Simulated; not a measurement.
# Timings for N2H4O2: r²SCAN, CCSD(T) and more

N2H4O2 (SMILES ONNO) has 8 atoms, and is taken here as neutral and with spin multiplicity 1. A run at the CCSD(T)/def2-TZVP level (148 basis functions) took 41 s, on 1 thread of an Arm Neoverse V2. Every run below took under a minute.

Neighbour distances: N–O 1.40 to 1.44 Å, N–N 1.36 Å, O–H 0.96 to 0.97 Å, N–H 1.02 Å. Single points, computed with an electronic-structure code. Each one ran with 1 thread of an Arm Neoverse V2.
- PBE0 (def2-TZVPD, 190 functions; also forces): 5.4 s; energy −262.05827 hartree, HOMO–LUMO gap 7.65 eV, dipole 2.43 D
- CCSD(T) (def2-TZVP, 148 functions; 4 frozen orbitals): 41 s; energy −261.85731 hartree, correlation energy −0.94659 hartree

No cost ratio is given, since the runs differ in settings.

Another geometry was used too. Neighbour distances: N–O 1.42 to 1.47 Å, N–N 1.34 Å, O–H 0.96 to 0.97 Å, N–H 1.02 Å. Single point, run with an electronic-structure code. Settings: def2-SVP (76 functions); no search from other starts. r²SCAN-D4 took 1.4 s on 1 thread of an Arm Neoverse V2. Result: energy −261.87903 hartree.

The CCSD(T)/def2-TZVP run was launched with `dft run input.yaml --threads 1 --pin off --max-ram 2610MiB --events-out events.jsonl --progress --plain --runs-dir runs`.

Each time is the wall time of a single run on a host shared with other jobs, which makes it rough. The program was a development build of December 2026, and later builds may differ in speed. Unless noted, its times include a search for a lower state from other starts. Results belong to these settings; their convergence is not shown here.
